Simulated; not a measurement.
# Timings for MnCl2: PBE, RPA@PBE and more

MnCl2 has 3 atoms, and is taken here as neutral and with spin multiplicity 2. A run at the RPA@PBE/def2-TZVP level (119 basis functions) finished in 17 s, on 2 threads of an Intel Xeon 6975P-C (Granite Rapids), building on an earlier run. Every run below took under a minute.

Neighbour distances: Mn–Cl 2.13 Å. Single points, run with an electronic-structure code. Settings: def2-TZVP (119 functions); unrestricted; no search from other starts; started from an earlier run. Hardware for each run: 2 threads of an Intel Xeon 6975P-C (Granite Rapids).

| Method | Energy (hartree) | Correlation energy (hartree) | Wall time | Notes |
| --- | --- | --- | --- | --- |
| PBE-D4 | −2070.87948 | – | 7.0 s |  |
| revPBE-D4 | −2071.22290 | – | 7.5 s |  |
| B97M-V | −2070.97820 | – | 47 s |  |
| r²SCAN-D4 | −2071.41241 | – | 20 s |  |
| HF | −2068.87153 | – | 4.5 s |  |
| B3LYP-D4 | −2071.54338 | – | 14 s |  |
| HSE06-D4 | −2070.93985 | – | 13 s |  |
| r²SCAN0-D4 | −2071.37204 | – | 41 s |  |
| B2PLYP | −2071.00691 | – | 53 s | 15 frozen orbitals |
| MP2 | −2069.60536 | −0.73383 | 2.8 s | 15 frozen orbitals |
| RPA@PBE | −2070.00352 | −1.26145 | 17 s | 15 frozen orbitals |

No ratio to PBE-D4 is drawn for the higher levels, because of a start from an earlier run. ⟨S²⟩ of the unrestricted determinant reaches 2.74, against 0.75 for a pure spin state.

The RPA@PBE run was launched with `dft run in.yaml --threads 2 --pin off --events-out ev --progress --plain --max-ram 4352MiB`.

Each time is the wall time of a single run on a host shared with other jobs, which makes it rough. The program was a development build of December 2026, and later builds may differ in speed. The results hold for the settings shown, and need not be converged.
